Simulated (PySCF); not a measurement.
# C7H11PS: results and run times by method

C7H11PS (SMILES CC1C=CP(C)(=S)C=C1) has 20 atoms, and is taken here as neutral and with spin multiplicity 1. An NMR calculation at the PBE0/pcSseg-1 level (222 basis functions) finished in 51 s in PySCF, on 1 thread of an Arm Neoverse V2. Every run below took under five minutes.

Neighbour distances: P–S 1.95 Å, C–P 1.80 to 1.82 Å, C–C 1.34 to 1.54 Å, C–H 1.09 to 1.11 Å. NMR calculations, computed with PySCF 2.14.0 (with in-house routines). Settings: pcSseg-1 (222 functions); density fitting. Each one ran with 1 thread of an Arm Neoverse V2.
- CAM-B3LYP: 64 s; mean C shielding 87.3 ppm, mean H shielding 28.16 ppm, HOMO–LUMO gap 7.77 eV
- PBE0 (continuum solvent, dichloromethane; also field gradients): 51 s; mean C shielding 90.9 ppm, mean H shielding 27.85 ppm, HOMO–LUMO gap 6.02 eV

No cost ratio is given, since the runs differ in settings.

Each time is the wall time of a single run on a shared host, where other jobs can slow it. The results hold for the settings shown, and need not be converged.
